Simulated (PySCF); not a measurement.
C3H3N2 at 6 levels of theory: results, times and hardware

C3H3N2 (SMILES [c]1cc[nH]n1) has 8 atoms, and is taken here as neutral and with spin multiplicity 2. A run at the PBE0-D3(BJ)/def2-TZVP level (173 basis functions) needed 12 s in PySCF, on 1 thread of an Arm Neoverse V1. Every run below took under a minute.

Neighbour distances include: N–N 1.34 Å, C–N 1.30 to 1.35 Å, C–C 1.39 to 1.41 Å, N–H 1.01 Å. Single points, run with PySCF 2.14.0 (with in-house routines). Settings: def2-TZVP (173 functions); unrestricted; density fitting. Each one ran with 1 thread of an Arm Neoverse V1.

Method       Energy (hartree)  Dipole (D)  Wall time
BP86-D3(BJ)  −225.60825        3.16        15 s
TPSS-D3(BJ)  −225.64332        3.14        40 s
HF           −224.22432        3.11        5.4 s
BHandHLYP    −225.45361        3.21        15 s
LC-ωPBE      −225.43557        3.26        24 s
PBE0-D3(BJ)  −225.33892        3.18        12 s

With matching settings and hardware, LC-ωPBE took about 1.5 times as long as BP86-D3(BJ). No ratio to BP86-D3(BJ) is drawn for TPSS-D3(BJ) or PBE0-D3(BJ), because of different settings or possibly different loads on the hosts. ⟨S²⟩ of the unrestricted determinant reaches 0.94, against 0.75 for a pure spin state.

Times are wall-clock times, each measured once on a host shared with other jobs, which makes it rough. Results belong to these settings; their convergence is not shown here.
